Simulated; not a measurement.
# What r²SCAN and PBE0 cost for C5H7NO3

C5H7NO3 (SMILES NC(=O)C1CC(=O)CO1) has 16 atoms, and is taken here as neutral and with spin multiplicity 3, which need not be its ground state. A run at the PBE0/def2-SVPD level (245 basis functions) took 17 s, on 2 threads of an Intel Xeon Platinum 8488C (Sapphire Rapids). Every run below took under a minute.

Neighbour distances include: C–O 1.20 to 1.42 Å, C–N 1.35 Å, C–C 1.52 to 1.54 Å, N–H 1.01 Å. Single point, run with an electronic-structure code. Settings: def2-SVPD (245 functions); unrestricted. PBE0 took 17 s on 2 threads of an Intel Xeon Platinum 8488C (Sapphire Rapids). Result: energy −474.20205 hartree.

Another geometry was used too. Neighbour distances include: C–O 1.20 to 1.42 Å, C–N 1.34 Å, C–C 1.51 to 1.54 Å, N–H 1.01 Å. Single point, run with an electronic-structure code. Settings: def2-SVP (161 functions); unrestricted; no search from other starts. r²SCAN-D4 took 6.0 s on 2 threads of an Intel Xeon Platinum 8488C (Sapphire Rapids). Result: energy −474.43800 hartree.

The PBE0/def2-SVPD run was launched with `dft run input.yaml --threads 2 --pin off --max-ram 5220MiB --events-out events.jsonl --progress --plain --runs-dir runs`.

Each time is the wall time of a single run on a shared host, where other jobs can slow it. The program was a development build of December 2026, and later builds may differ in speed. Unless noted, its times include a search for a lower state from other starts. Results belong to these settings; their convergence is not shown here.
